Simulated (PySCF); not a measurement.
# How long does CCSD(T) take for SiNH3F3?

SiNH3F3 has 8 atoms, and is taken here as neutral and with spin multiplicity 2. A run at the CCSD(T)/def2-SVP level (89 basis functions) needed 2.2 min in PySCF, on 2 threads of an Intel Xeon Platinum 8488C (Sapphire Rapids). Every run below took under five minutes.

Neighbour distances: Si–F 1.58 Å, Si–H 1.59 Å, N–H 1.03 Å. No bond of normal length joins SiHF3 and NH2, which come within 1.45 Å. The geometry comes from a search for a transition state. Single points, computed with PySCF 2.14.0. Settings: unrestricted; density fitting. Hardware for each run: 2 threads of an Intel Xeon Platinum 8488C (Sapphire Rapids).

| Method | Basis | Energy (hartree) | Correlation energy (hartree) | Dipole (D) | Wall time | Notes |
| --- | --- | --- | --- | --- | --- | --- |
| PBE-D4 | def2-TZVPP (208 functions) | −645.37616 | – | 1.56 | 18 s |  |
| SVWN5 | def2-TZVPP (208 functions) | −642.36600 | – | 1.57 | 12 s |  |
| r²SCAN-D4 | def2-TZVPP (208 functions) | −645.70022 | – | 1.70 | 38 s |  |
| B3LYP-D4 | def2-TZVPP (208 functions) | −645.90401 | – | 1.77 | 18 s |  |
| PBE0-D4 | def2-TZVPP (208 functions) | −645.40149 | – | 1.81 | 3.5 min |  |
| ωB97M-V | def2-TZVPP (208 functions) | −645.75373 | – | 1.81 | 89 s |  |
| PBE-QIDH | def2-TZVPP (208 functions) | −645.27171 | – | – | 2.5 min | 9 frozen orbitals |
| MP2 | def2-TZVPP (208 functions) | −644.81921 | −1.06750 | – | 54 s | 9 frozen orbitals |
| CCSD(T) | def2-SVP (89 functions) | −644.02098 | −0.85293 | – | 2.2 min | 9 frozen orbitals |

With matching settings and hardware, ωB97M-V/def2-TZVPP took about 5.0 times as long as PBE-D4/def2-TZVPP, PBE-QIDH/def2-TZVPP about 8.4 times and MP2/def2-TZVPP about 3.0 times. No ratio to PBE-D4/def2-TZVPP is drawn for CCSD(T)/def2-SVP, since the runs differ in settings.

The CCSD(T)/def2-SVP run was launched with `python input.py`.

Each time is the wall time of a single run on a host shared with other jobs, which makes it rough. Results belong to these settings; their convergence is not shown here.
